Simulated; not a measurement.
# Pt3Pd at 2 levels of theory: results, times and hardware

The system is a crystal of composition Pt3Pd. A relaxation of cell and atoms at the r²SCAN level (4 atoms, 16×16×16 k mesh) finished in 11 min, on 4 threads of an Arm Neoverse V1.

Starting cell: 4 atoms, space group I4/mmm, edges of 4.848 Å, angles of 131.7°, 131.7° and 70.6°, 15.54 Å³ per atom. Relaxations of cell and atoms, computed with an electronic-structure code. Further output: populations. Settings: a 16×16×16 k mesh; spin-polarised.

| Method | Basis | Relaxed volume (Å³/atom) | Gap (eV) | Net moment (μB) | Wall time | Hardware |
| --- | --- | --- | --- | --- | --- | --- |
| PBE | PAW, 420 eV | 15.51 | none | 0.00 | 64 s | 4 threads, Intel Xeon 6975P-C (Granite Rapids) |
| r²SCAN | PAW, 500 eV | 15.19 | none | 1.29 | 11 min | 4 threads, Arm Neoverse V1 |

No ratio is drawn from the two times, since the runs differ in hardware and settings.

The r²SCAN run was launched with `dft run input.yaml --threads 4 --pin off --max-ram 8192MiB --backend cpu --events-out ev --progress --plain --runs-dir out`.

Each time is the wall time of a single run on a host shared with other jobs, which makes it rough. The program was a development build of December 2026, and later builds may differ in speed. With spin, its times can include a search for a lower state. Some runs may not have reached the lowest state. The results hold for the settings shown, and need not be converged.
